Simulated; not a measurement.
# Timings for C2H7LiO2Sn: r²SCAN, CCSD(T) and more

C2H7LiO2Sn has 13 atoms, and is taken here as neutral and with spin multiplicity 1. A run at the CCSD(T)/def2-SVP level (126 basis functions) finished in 57 s, on 2 threads of an Intel Xeon at 2.5 GHz (Skylake/Cascade Lake). Every run below took under a minute.

Neighbour distances include: Sn–O 2.16 to 2.18 Å, Sn–C 2.21 Å, Li–Sn 2.85 Å, C–O 1.39 Å. Single points, run with an electronic-structure code. Settings: core potential. Each one ran with 2 threads of an Intel Xeon at 2.5 GHz (Skylake/Cascade Lake).

| Method | Basis | Energy (hartree) | Correlation energy (hartree) | HOMO–LUMO gap (eV) | Dipole (D) | Wall time | Notes |
| --- | --- | --- | --- | --- | --- | --- | --- |
| PBE0 | def2-SVPD (186 functions) | −452.36832 | – | 4.80 | 3.52 | 20 s | also forces |
| MP2 | def2-TZVPP (291 functions) | −451.75354 | −1.21218 | – | – | 24 s | 8 frozen orbitals |
| CCSD(T) | def2-SVP (126 functions) | −451.11290 | −0.85570 | – | – | 57 s | 8 frozen orbitals |

No ratio to PBE0/def2-SVPD is drawn for MP2/def2-TZVPP or CCSD(T)/def2-SVP, since the runs differ in settings.

Another geometry was used too. Neighbour distances include: Sn–O 2.24 to 2.29 Å, Sn–C 2.27 Å, Li–Sn 2.85 Å, C–O 1.39 Å. Single point, computed with an electronic-structure code. Settings: def2-SVP (126 functions); no search from other starts; core potential. r²SCAN-D4 took 6.9 s on 2 threads of an Intel Xeon at 2.5 GHz (Skylake/Cascade Lake). Result: energy −452.56528 hartree.

The CCSD(T)/def2-SVP run was launched with `dft run input.yaml --threads 2 --pin off --max-ram 4350MiB --events-out events.jsonl --progress --plain --runs-dir runs`.

Each time is the wall time of a single run on a host shared with other jobs, which makes it rough. The times of the program are those of a development build of December 2026. Unless noted, its times include a search for a lower state from other starts. The results hold for the settings shown, and need not be converged.
